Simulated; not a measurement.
# Timings for YbSb3: PBE and r²SCAN

The system is a crystal of composition YbSb3. A run at the r²SCAN level (8 atoms, 6×6×6 k mesh) took 5.0 min, on 1 thread of an Intel Xeon Platinum 8375C (Ice Lake). Every run below took under ten minutes.

Cell: 8 atoms, space group P6_3/mmc, edges of 6.560, 6.560 and 5.923 Å, angles of 90°, 90° and 120°, 27.59 Å³ per atom. Single points with forces, stress, bands on a path, DOS, Bader charges, populations and fields on a grid, computed with an electronic-structure code. Settings: a 6×6×6 k mesh; no spin polarisation. Each run used 1 thread of an Intel Xeon Platinum 8375C (Ice Lake).

| Method | Basis | Gap (eV) | Pressure (GPa) | Largest force (eV/Å) | Wall time |
| --- | --- | --- | --- | --- | --- |
| PBE | PAW, 420 eV | none | 0.0 | 0.002 | 2.8 min |
| r²SCAN | PAW, 500 eV | none | −0.9 | 0.230 | 5.0 min |

No ratio is drawn from the two times, since the runs differ in settings.

The r²SCAN run was launched with `dft run input.yaml --threads 1 --pin off --max-ram 2560MiB --backend cpu --events-out ev --progress --plain --runs-dir out`.

Times are wall-clock times, each measured once on a shared host, where other jobs can slow it. The program was a development build of December 2026, and later builds may differ in speed. The results hold for the settings shown, and need not be converged.
